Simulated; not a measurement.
# Timings for Hf2S: PBE and r²SCAN

The system is a crystal of composition Hf2S. A run at the r²SCAN level (3 atoms, 12×12×6 k mesh) took 28 s, on 1 thread of an Arm Neoverse V1.

Cell: 3 atoms, space group P-3m1, edges of 3.446, 3.446 and 5.683 Å, angles of 90°, 90° and 120°, 19.49 Å³ per atom. Single points with forces and stress, computed with an electronic-structure code. Settings: a 12×12×6 k mesh; no spin polarisation. Each one ran with 1 thread of an Arm Neoverse V1.

| Method | Basis | Gap (eV) | Pressure (GPa) | Largest force (eV/Å) | Wall time | Notes |
| --- | --- | --- | --- | --- | --- | --- |
| PBE | PAW, 420 eV | none | 0.0 | 0.000 | 49 s | also bands on a path, DOS, Bader charges, populations and fields on a grid |
| r²SCAN | PAW, 500 eV | none | −1.3 | 0.103 | 28 s |  |

No ratio is drawn from the two times, since the runs differ in settings.

The r²SCAN run was launched with `dft run input.yaml --threads 1 --pin off --max-ram 2560MiB --backend cpu --events-out ev --progress --plain --runs-dir out`.

Each time is the wall time of a single run on a shared host, where other jobs can slow it. The program was a development build of December 2026, and later builds may differ in speed. The results hold for the settings shown, and need not be converged.
